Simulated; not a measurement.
Timings for FeCl2: PBE, RPA@PBE and more

FeCl2 has 3 atoms, and is taken here as neutral and with spin multiplicity 3, which need not be its ground state. A run at the RPA@PBE/def2-TZVP level (119 basis functions) finished in 51 s, on 4 threads of an Intel Xeon at 2.5 GHz, building on an earlier run. Every run below took under five minutes.

Neighbour distances: Fe–Cl 2.10 Å. Single points, run with an electronic-structure code. Settings: unrestricted; no search from other starts. Each run used 4 threads of an Intel Xeon at 2.5 GHz.

Method      Basis                      Energy (hartree)  Correlation energy (hartree)  Wall time  Notes
BLYP-D4     def2-TZVP (119 functions)  −2184.29170       –                             37 s       started from an earlier run
PBE-D4      def2-TZVP (119 functions)  −2183.61330       –                             17 s       started from an earlier run
r²SCAN-D4   def2-TZVP (119 functions)  −2184.14491       –                             41 s       started from an earlier run
HF          def2-TZVP (119 functions)  −2181.52896       –                             10 s       started from an earlier run
B3LYP-D4    6-31G (53 functions)       −2184.00749       –                             12 s
r²SCAN0-D4  def2-TZVP (119 functions)  −2184.09983       –                             34 s       started from an earlier run
r²SCANh-D4  def2-TZVP (119 functions)  −2184.12536       –                             34 s       started from an earlier run
B2PLYP      def2-TZVP (119 functions)  −2183.73902       –                             60 s       15 frozen orbitals; started from an earlier run
MP2         def2-TZVP (119 functions)  −2182.31835       −0.78939                      7.0 s      15 frozen orbitals; started from an earlier run
RPA@PBE     def2-TZVP (119 functions)  −2182.70733       −1.32655                      51 s       15 frozen orbitals; started from an earlier run

No ratio to PBE-D4/def2-TZVP is drawn for the higher levels, because of different settings or a start from an earlier run. ⟨S²⟩ of the unrestricted determinant reaches 3.01, against 2.00 for a pure spin state.

The RPA@PBE/def2-TZVP run was launched with:
    dft run in.yaml --threads 4 --pin off --events-out ev --progress --plain --max-ram 3916MiB

Times are wall-clock times, each measured once on a host shared with other jobs, which makes it rough. The times of the program are those of a development build of December 2026. Results belong to these settings; their convergence is not shown here.
